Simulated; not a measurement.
# C3H10O3SSn: results and run times by method

C3H10O3SSn has 18 atoms, and is taken here as neutral and with spin multiplicity 1. A run at the CCSD(T)/def2-SVP level (163 basis functions) finished in 53 s, on 8 threads of an AMD EPYC 7R43 (Zen 3).

Neighbour distances include: Sn–S 2.39 Å, Sn–O 1.97 to 1.98 Å, C–O 1.40 to 1.41 Å, S–H 1.35 Å. Single points, run with an electronic-structure code. Settings: core potential. Hardware for each run: 8 threads of an AMD EPYC 7R43 (Zen 3).

| Method | Basis | Energy (hartree) | Dipole (D) | Wall time | Notes |
| --- | --- | --- | --- | --- | --- |
| LDA | def2-TZVPP | −954.24767 | 0.61 | 2.4 s | also forces |
| PBE-D4 | def2-TZVPP | −958.13788 | 0.57 | 3.3 s | also forces |
| B97M-V | def2-TZVPP | −958.53468 | 0.53 | 11 s | also forces |
| r²SCAN-D4 | def2-TZVPP | −958.57536 | 0.58 | 5.5 s | also forces |
| B3LYP-D4 | def2-TZVPP | −958.82316 | 0.61 | 7.2 s | also forces |
| PBE0-D4 | def2-TZVPP | −958.18903 | 0.59 | 7.3 s | also forces |
| ωB97M-V | def2-TZVPP | −958.49362 | 0.61 | 14 s | also forces |
| PBE-QIDH | def2-TZVPP | −957.84940 | – | 10 s |  |
| MP2 | def2-TZVPP | −956.82906 | – | 8.2 s |  |
| CCSD(T) | def2-SVP (163 functions) | −955.85904 | – | 53 s |  |

At the same numerical settings on the same kind of machine, r²SCAN-D4/def2-TZVPP took about 1.7 times as long as PBE-D4/def2-TZVPP, and ωB97M-V/def2-TZVPP about 4.3 times. No ratio to PBE-D4/def2-TZVPP is drawn for PBE-QIDH/def2-TZVPP, MP2/def2-TZVPP or CCSD(T)/def2-SVP, since the runs differ in settings.

The CCSD(T)/def2-SVP run was launched with `dft run input.yaml --threads 8 --pin off --max-ram 18432MiB --backend cpu --events-out ev --progress --plain --runs-dir out`.

Each time is the wall time of a single run on a shared host, where other jobs can slow it. The times of the program are those of a development build of December 2026. Unless noted, its times include a search for a lower state from other starts. The results hold for the settings shown, and need not be converged.
